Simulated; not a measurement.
# The cost of calculations on YAl34N36

The system is a supercell of composition YAl34N36 with a charge of −3 per cell. A run at the HSE06 level (71 atoms, 1×1×1 shifted k mesh) took 73 s, on 8 threads of an Arm Neoverse V2. Every run below took under five minutes.

Cell: 71 atoms, edges of 9.389, 9.389 and 10.035 Å, angles of 90°, 90° and 120°, 10.79 Å³ per atom. Single points with forces, computed with an electronic-structure code. Settings: a 1×1×1 shifted k mesh; no spin polarisation. Each one ran with 8 threads of an Arm Neoverse V2.

| Method | Basis | Gap (eV) | Largest force (eV/Å) | Wall time |
| --- | --- | --- | --- | --- |
| r²SCAN | PAW (an earlier set), 500 eV | 3.89 | 0.234 | 7.2 s |
| HSE06 | PAW (an earlier set), 420 eV | 4.71 | 0.229 | 73 s |

No ratio is drawn from the two times, since the runs differ in settings.

The HSE06 run was launched with `dft run input.yaml --threads 8 --pin off --max-ram 19783MiB --backend cpu --events-out ev --progress --plain --runs-dir out`.

Times are wall-clock times, each measured once on a host shared with other jobs, which makes it rough. The times of the program are those of a development build of December 2026. Gaps lie between the cell's highest filled and lowest empty level on the k mesh. The 1×1×1 mesh is coarse, and a denser one would cost more. Results belong to these settings; their convergence is not shown here.
